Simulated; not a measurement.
# How long does PBE0 take for C6H15BrSn?

C6H15BrSn has 23 atoms, and is taken here with a charge of −1 and with spin multiplicity 2. A run at the PBE0-D4/def2-TZVP level (374 basis functions) needed 34 s, on 4 threads of an Intel Xeon 6975P-C (Granite Rapids).

Neighbour distances: Sn–Br 2.56 Å, Sn–C 2.19 Å, C–C 1.53 Å, C–H 1.11 Å. Single points, run with an electronic-structure code. Settings: def2-TZVP (374 functions); unrestricted; no search from other starts; core potential. Each one ran with 4 threads of an Intel Xeon 6975P-C (Granite Rapids).
- PBE-D4 (started from an earlier run): 9.0 s; energy −3025.51477 hartree
- PBE0-D4: 34 s; energy −3025.64967 hartree
- r²SCANh-D4 (started from an earlier run): 41 s; energy −3026.12016 hartree

No ratio to PBE-D4 is drawn for PBE0-D4 or r²SCANh-D4, because of different settings or a start from an earlier run. The highest filled level lies above zero in at least one run, where the extra charge is then held only by the finite basis.

The PBE0-D4 run was launched with `dft run in.yaml --threads 4 --pin off --events-out ev --progress --plain --max-ram 6963MiB`.

Each time is the wall time of a single run on a host shared with other jobs, which makes it rough. The program was a development build of December 2026, and later builds may differ in speed. Results belong to these settings; their convergence is not shown here.
